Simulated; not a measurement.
# The cost of calculations on C6H8CuP

C6H8CuP has 16 atoms, and is taken here as neutral and with spin multiplicity 3, which need not be its ground state. A run at the PBE0-D4/def2-TZVP level (316 basis functions) needed 3.9 min, on 4 threads of an Intel Xeon at 2.8 GHz.

Neighbour distances include: Cu–P 2.19 Å, Cu–C 1.90 Å, C–C 1.40 to 1.41 Å, P–H 1.42 Å. Single points, computed with an electronic-structure code. Settings: def2-TZVP (316 functions); unrestricted; no search from other starts. Each one ran with 4 threads of an Intel Xeon at 2.8 GHz.
- PBE-D4 (started from an earlier run): 27 s; energy −2214.59782 hartree
- r²SCAN-D4 (started from an earlier run): 38 s; energy −2215.11915 hartree
- PBE0-D4: 3.9 min; energy −2214.63063 hartree

No ratio to PBE-D4 is drawn for r²SCAN-D4 or PBE0-D4, because of different settings or a start from an earlier run.

The PBE0-D4 run was launched with `dft run in.yaml --threads 4 --pin off --events-out ev --progress --plain --max-ram 4787MiB`.

Times are wall-clock times, each measured once on a shared host, where other jobs can slow it. The times of the program are those of a development build of December 2026. The results hold for the settings shown, and need not be converged.
